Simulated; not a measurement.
# The cost of calculations on C6H6BOP

C6H6BOP (SMILES [BH2-]1[O+]=Cc2cpccc21) has 15 atoms, and is taken here as neutral and with spin multiplicity 1. A run at the CCSD(T)/def2-SVP level (160 basis functions) finished in 81 s, on 2 threads of an Arm Neoverse V2. Every run below took under five minutes.

Neighbour distances include: C–P 1.74 to 1.77 Å, C–O 1.28 Å, B–O 1.56 Å, C–C 1.40 to 1.44 Å. Single points, computed with an electronic-structure code. Each run used 2 threads of an Arm Neoverse V2.
- MP2 (def2-TZVPP, 374 functions; 13 frozen orbitals): 24 s; energy −672.51147 hartree, correlation energy −1.42218 hartree
- CCSD(T) (def2-SVP, 160 functions; 13 frozen orbitals): 81 s; energy −671.87416 hartree, correlation energy −1.27043 hartree

No cost ratio is given, since the runs differ in settings.

Another geometry was used too. Neighbour distances include: C–P 1.72 to 1.75 Å, C–O 1.25 Å, B–O 1.53 Å, C–C 1.37 to 1.42 Å. Single point, computed with an electronic-structure code. Settings: def2-SVP (160 functions); no search from other starts. r²SCAN-D4 took 4.2 s on 2 threads of an Arm Neoverse V2. Result: energy −673.10693 hartree, HOMO–LUMO gap 2.99 eV.

The CCSD(T)/def2-SVP run was launched with `dft run input.yaml --threads 2 --pin off --max-ram 5220MiB --events-out events.jsonl --progress --plain --runs-dir runs`.

Each time is the wall time of a single run on a host shared with other jobs, which makes it rough. The times of the program are those of a development build of December 2026. Unless noted, its times include a search for a lower state from other starts. The results hold for the settings shown, and need not be converged.
